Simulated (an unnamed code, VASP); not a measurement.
# Fe: results and run times by method

The system is a periodic cell of composition Fe. A run at the r²SCAN level (2 atoms, 13×12×7 k mesh) finished in 19 min in VASP, with 1 MPI rank on an Intel Xeon.

Cell: 2 atoms, edges of 2.415, 2.647 and 4.273 Å, angles of 90°, 89.9° and 63°, 12.17 Å³ per atom. Single points with forces, stress and populations, run with VASP 6.6.1. Settings: spin-polarised.

| Method | Basis | k mesh | Gap (eV) | Pressure (GPa) | Largest force (eV/Å) | Net moment (μB) | Wall time | Hardware | Notes |
| --- | --- | --- | --- | --- | --- | --- | --- | --- | --- |
| LDA | PAW (Fe), 600 eV | 16×14×8 | none | −21.5 | 0.076 | 4.74 | 8.2 min | 1 MPI rank, Intel Xeon |  |
| PBE | PAW (Fe), 520 eV | 12×11×6 | none | −3.3 | 0.067 | 5.04 | 3.9 min | 1 MPI rank, Intel Xeon Platinum 8559C (Emerald Rapids) | also fields on a grid |
| r²SCAN | PAW (Fe), 660 eV | 13×12×7 | – | 52.1 | 0.750 | 8.31 | 19 min | 1 MPI rank, Intel Xeon | total moment held |

No ratio to PBE is drawn for r²SCAN, since the runs differ in hardware and settings. The time of r²SCAN includes a first step with PBE, which took 3.9 min.

Starting cell: 1 atom, space group R-3m, edges of 3.849, 3.849 and 2.390 Å, angles of 36.4°, 143.6° and 120°, 11.30 Å³ per atom. Relaxation of the atoms and part of the cell, computed with the unnamed code. Further output: populations. Settings: plane waves to 500 eV with PAW; a 9×9×38 k mesh; spin-polarised; r²SCAN. Result: relaxed volume 11.10 Å³/atom, no gap, net moment 2.53 μB.

Each step of the r²SCAN (VASP) run was launched with `mpirun -np 1 vasp_std > vasp.out`.

Each time is the wall time of a single run on a shared host, where other jobs can slow it. Some runs may not have reached the lowest state. The results hold for the settings shown, and need not be converged.
